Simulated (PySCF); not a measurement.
# How long does B3LYP take for C15H18O2?

C15H18O2 (SMILES Cc1ccc(C(C)C)c2c1CCC(C(=O)O)=C2) has 35 atoms, and is taken here as neutral and with spin multiplicity 1. An NMR calculation at the B3LYP/pcSseg-1 level (379 basis functions) finished in 4.9 min in PySCF, on 1 thread of an AMD EPYC 9R14 (Zen 4). Every run below took under ten minutes.

Neighbour distances: C–O 1.21 to 1.35 Å, C–C 1.34 to 1.53 Å, O–H 0.97 Å, C–H 1.08 to 1.10 Å. NMR calculations, run with PySCF 2.14.0 (with in-house routines). Settings: pcSseg-1 (379 functions); density fitting. Hardware for each run: 1 thread of an AMD EPYC 9R14 (Zen 4).

| Method | Mean C shielding (ppm) | Mean H shielding (ppm) | HOMO–LUMO gap (eV) | Wall time |
| --- | --- | --- | --- | --- |
| PBE | 87.4 | 28.44 | 3.05 | 9.1 min |
| B3LYP | 84.9 | 28.63 | 4.40 | 4.9 min |
| PBE0 | 90.9 | 28.49 | 4.76 | 8.9 min |

No ratio to PBE is drawn for B3LYP or PBE0, because of possibly different loads on the hosts. A busy host probably lengthened the runs of PBE, B3LYP and PBE0.

Each time is the wall time of a single run on a host shared with other jobs, which makes it rough. The results hold for the settings shown, and need not be converged.
